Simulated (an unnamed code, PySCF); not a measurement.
What LDA and CCSD(T) cost for AuPClF3

AuPClF3 (SMILES F[P+](F)(F)[Au-][Cl]) has 6 atoms, and is taken here as neutral and with spin multiplicity 1. A run at the CCSD(T)/def2-TZVPP level (233 basis functions) took 6.2 min in the unnamed code, on 4 threads of an Arm Neoverse V2.

Neighbour distances: Au–Cl 2.24 Å, Au–P 2.17 Å, P–F 1.54 Å. Single points, computed with the unnamed code. Settings: core potential. Each one ran with 4 threads of an Arm Neoverse V2.

Method      Basis                       Energy (hartree)  Correlation energy (hartree)  HOMO–LUMO gap (eV)  Dipole (D)  Wall time  Notes
LDA         def2-TZVPP (233 functions)  −1232.38541       –                             4.47                –           1.4 s
revPBE-D4   def2-TZVPP (233 functions)  −1237.02705       –                             4.56                –           1.9 s
B97M-V      def2-TZVPP (233 functions)  −1236.85162       –                             4.96                –           9.0 s
r²SCAN-D4   def2-TZVPP (233 functions)  −1237.07769       –                             5.00                4.40        6.0 s      also forces
HSE06-D4    def2-TZVPP (233 functions)  −1236.59598       –                             5.76                –           4.6 s
PBE0-D4     def2-TZVPP (233 functions)  −1236.62239       –                             6.52                –           4.5 s
r²SCANh-D4  def2-TZVPP (233 functions)  −1237.03132       –                             5.73                –           7.0 s
B2PLYP      def2-TZVPP (233 functions)  −1236.64080       –                             –                   –           7.0 s      13 frozen orbitals
MP2         def2-QZVPP (399 functions)  −1235.65209       −1.91358                      –                   –           22 s       13 frozen orbitals
RPA@PBE     def2-TZVPP (233 functions)  −1236.05160       −2.45245                      –                   –           7.5 s      13 frozen orbitals
CCSD(T)     def2-TZVPP (233 functions)  −1235.44687       −1.74930                      –                   –           6.2 min    13 frozen orbitals

With matching settings and hardware, B2PLYP/def2-TZVPP took about 5.0 times as long as LDA/def2-TZVPP, RPA@PBE/def2-TZVPP about 5.3 times and CCSD(T)/def2-TZVPP about 260 times. No ratio to LDA/def2-TZVPP is drawn for r²SCAN-D4/def2-TZVPP or MP2/def2-QZVPP, since the runs differ in settings.

Another geometry was used too. Neighbour distances: Au–Cl 2.24 Å, Au–P 2.27 Å, P–F 1.57 to 1.58 Å. Single points with forces, run with PySCF 2.14.0. Settings: core potential. Hardware for each run: 1 thread of an AMD EPYC (Zen 3).

Method  Basis                      Energy (hartree)  Correlation energy (hartree)  HOMO–LUMO gap (eV)  Dipole (D)  Notes
HF      def2-SVP (110 functions)   −1232.97988       –                             11.98               4.15
PBE0    def2-SVP (110 functions)   −1235.91287       –                             6.18                3.52
MP2     def2-SVPD (155 functions)  −1234.25775       −1.23958                      –                   –           13 frozen orbitals

No ratio to HF/def2-SVP is drawn for PBE0/def2-SVP or MP2/def2-SVPD, because of different settings or possibly different loads on the hosts.

The CCSD(T)/def2-TZVPP run was launched with:
    dft run in.yaml --threads 4 --pin off --events-out ev --progress --plain --max-ram 10444MiB

Times are wall-clock times, each measured once on a host shared with other jobs, which makes it rough. The unnamed code was a development build of December 2026, and later builds may differ in speed. Unless noted, its times include a search for a lower state from other starts. The results hold for the settings shown, and need not be converged.
